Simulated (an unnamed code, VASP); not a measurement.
# Rb3IrF6 at 2 levels of theory: results, times and hardware

The system is a crystal of composition Rb3IrF6. A relaxation of cell and atoms at the r²SCAN+rVV10 level (10 atoms, 6×6×6 k mesh) took 70 s in the unnamed code, on 4 threads of an Arm Neoverse V1.

Starting cell: 10 atoms, space group I4/mmm, edges of 6.608 Å, angles of 120.2°, 120.2° and 89.6°, 20.34 Å³ per atom. Relaxation of cell and atoms, run with the unnamed code. Settings: plane waves to 500 eV with PAW; a 6×6×6 k mesh; no spin polarisation. r²SCAN+rVV10 took 70 s on 4 threads of an Arm Neoverse V1. Result: relaxed volume 19.80 Å³/atom, gap 2.14 eV.

The cell is the same as at the start above. Single point with forces and stress, run with VASP 6.6.1. Settings: plane waves to 600 eV with PAW (F, Ir, Rb_sv); a 4×4×4 k mesh; no spin polarisation. PBEsol with 1 MPI rank on an AMD EPYC (Zen 5). Result: gap 1.61 eV, pressure 0.3 GPa, largest force 0.131 eV/Å.

The r²SCAN+rVV10 run was launched with `dft run input.yaml --threads 4 --pin off --max-ram 4608MiB --backend cpu --events-out ev --progress --plain --runs-dir out`.

Each time is the wall time of a single run on a host shared with other jobs, which makes it rough. The times of the unnamed code are those of a development build of December 2026. Gaps are read on the k mesh, which can miss the band edges. Results belong to these settings; their convergence is not shown here.
